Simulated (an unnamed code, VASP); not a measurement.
# W18Se35: results and run times by method

The system is a supercell of composition W18Se35 with a charge of +2 per cell. A run at the r²SCANh level (53 atoms, 1×1×1 k mesh) needed 29 min in VASP, on one NVIDIA H100 GPU and 4 MPI ranks on an AMD EPYC 7R13 (Zen 3).

Cell: 53 atoms, edges of 9.750, 9.750 and 12.826 Å, angles of 90°, 90° and 120°, 19.92 Å³ per atom. Single points with forces, stress and fields on a grid, run with VASP 6.6.1. Settings: a 1×1×1 k mesh; no spin polarisation.
- PBE (plane waves to 400 eV with PAW (Se, W_sv)): 4.6 min with 1 MPI rank on an Intel Xeon (Emerald Rapids); largest force 0.054 eV/Å
- r²SCANh (plane waves to 440 eV with PAW (Se, W_sv); PRECFOCK = Fast): 29 min on one NVIDIA H100 GPU and 4 MPI ranks on an AMD EPYC 7R13 (Zen 3); largest force 0.513 eV/Å

No cost ratio is given, since the runs differ in hardware and settings. The time of r²SCANh includes a first step with PBE, which took 6.3 min. A busy host probably lengthened the run of r²SCANh.

Cell: 53 atoms, edges of 9.750, 9.750 and 12.826 Å, angles of 90°, 90° and 120°, 19.92 Å³ per atom. Its atoms' positions may differ from those above. Single points with forces, computed with the unnamed code. Settings: no spin polarisation. Each run used one NVIDIA H100 GPU and 2 threads of an AMD EPYC 7R13 (Zen 3).
- PBE (plane waves to 420 eV with PAW (an earlier set); 2×2×2 shifted mesh): gap 0.06 eV, largest force 0.261 eV/Å
- r²SCAN (plane waves to 500 eV with PAW (an earlier set); 1×1×1 shifted mesh): gap 0.35 eV, largest force 0.429 eV/Å

Each step of the r²SCANh run was launched with `mpirun -np 4 vasp_gam > vasp.out`.

Times are wall-clock times, each measured once on a shared host, where other jobs can slow it. Other jobs may have used the GPU too. The unnamed code was a development build of December 2026. Gaps lie between the cell's highest filled and lowest empty level on the k mesh. The 1×1×1 mesh is coarse, and a denser one would cost more. Results belong to these settings; their convergence is not shown here.
